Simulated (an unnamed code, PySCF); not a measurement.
# How long does ωB97X take for C2H3F2?

C2H3F2 (SMILES F[CH+][CH-][FH+]) has 7 atoms, and is taken here with a charge of +1 and with spin multiplicity 1. A run at the ωB97X-D3(BJ)/def2-TZVP level (142 basis functions) finished in 5.9 s in PySCF, on 1 thread of an AMD EPYC.

Neighbour distances: C–F 1.31 to 1.47 Å, C–C 1.32 Å, F–H 0.98 Å, C–H 1.08 to 1.09 Å. Single points, computed with the unnamed code. Hardware for each run: 1 thread of an AMD EPYC (Zen 3).
- r²SCAN-D4 (def2-SVP, 71 functions; no search from other starts): energy −276.91862 hartree
- HF (STO-3G, 23 functions): energy −272.28654 hartree

Another geometry was used too. Neighbour distances: C–F 1.32 to 1.51 Å, C–C 1.32 Å, F–H 0.97 Å, C–H 1.09 to 1.10 Å. Single point, run with PySCF 2.14.0 (with in-house routines). Settings: def2-TZVP (142 functions); density fitting. ωB97X-D3(BJ) took 5.9 s on 1 thread of an AMD EPYC. Result: energy −277.43742 hartree, HOMO–LUMO gap 12.21 eV.

The r²SCAN-D4/def2-SVP run was launched with `dft run input.yaml --threads 1 --pin off --max-ram 2610MiB --events-out events.jsonl --progress --plain --runs-dir runs`.

Times are wall-clock times, each measured once on a shared host, where other jobs can slow it. The results hold for the settings shown, and need not be converged.
